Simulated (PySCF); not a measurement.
# How long does PBE0 take for BSi3PNH11?

BSi3PNH11 (SMILES [SiH3]PBN([SiH3])[SiH3]) has 17 atoms, and is taken here as neutral and with spin multiplicity 1. A TDDFT calculation at the PBE0/def2-SVPD level (224 basis functions) needed 42 s in PySCF, on 1 thread of an Arm Neoverse V1. Every run below took under a minute.

Neighbour distances include: Si–P 2.22 Å, Si–N 1.76 Å, B–P 1.89 Å, B–N 1.40 Å. TDDFT calculations with polarisability, run with PySCF 2.14.0 (with in-house routines). Settings: def2-SVPD (224 functions); density fitting. Each one ran with 1 thread of an Arm Neoverse V1.
- LDA (3 singlets): 34 s; lowest singlet excitation 4.36 eV, HOMO–LUMO gap 4.11 eV
- PBE0 (6 singlets and 2 triplets; also fields on a grid): 42 s; lowest singlet excitation 4.94 eV, HOMO–LUMO gap 6.19 eV

No cost ratio is given, since the runs differ in settings.

Each time is the wall time of a single run on a host shared with other jobs, which makes it rough. Results belong to these settings; their convergence is not shown here.
